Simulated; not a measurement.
# What PBE and HSE06 cost for CuBiS2

The system is a crystal of composition CuBiS2. A run at the HSE06 level (4 atoms, 6×6×6 k mesh) needed 3.6 min, on 2 threads of an Intel Xeon 6975P-C (Granite Rapids). Every run below took under five minutes.

Cell: 4 atoms, space group R-3m, edges of 6.460 Å, angles of 35.1°, 19.85 Å³ per atom. Single points with forces, stress and bands on a path, run with an electronic-structure code. Settings: no spin polarisation. Each one ran with 2 threads of an Intel Xeon 6975P-C (Granite Rapids).

| Method | Basis | k mesh | Gap (eV) | Pressure (GPa) | Largest force (eV/Å) | Wall time | Notes |
| --- | --- | --- | --- | --- | --- | --- | --- |
| PBE | PAW, 420 eV | 8×8×8 | 0.34 | 1.3 | 0.145 | 3.4 s | also fields on a grid |
| r²SCAN | PAW, 500 eV | 8×8×8 | 0.52 | 0.0 | 0.000 | 7.3 s | also fields on a grid |
| HSE06 | PAW, 420 eV | 6×6×6 | 1.14 | 0.1 | 0.339 | 3.6 min |  |
| PBE0 | PAW, 420 eV | 6×6×6 | 1.75 | 0.1 | 0.371 | 3.5 min |  |

No ratio to PBE is drawn for r²SCAN, HSE06 or PBE0, since the runs differ in settings.

Starting cell: 4 atoms, space group R-3m, edges of 6.476 Å, angles of 35.2°, 20.13 Å³ per atom. Relaxations of cell and atoms, computed with an electronic-structure code. Settings: an 8×8×8 k mesh; no spin polarisation. Each run used 2 threads of an Intel Xeon 6975P-C (Granite Rapids).

| Method | Basis | Relaxed volume (Å³/atom) | Gap (eV) | Wall time |
| --- | --- | --- | --- | --- |
| PBEsol | PAW, 420 eV | 19.04 | 0.18 | 11 s |
| r²SCAN | PAW, 500 eV | 19.85 | 0.52 | 23 s |

No ratio is drawn from the two times, since the runs differ in settings.

The HSE06 run was launched with `dft run input.yaml --threads 2 --pin off --max-ram 2211MiB --backend cpu --events-out ev --progress --plain --runs-dir out`.

Each time is the wall time of a single run on a host shared with other jobs, which makes it rough. The program was a development build of December 2026, and later builds may differ in speed. Gaps are read on the k mesh, which can miss the band edges. The results hold for the settings shown, and need not be converged.
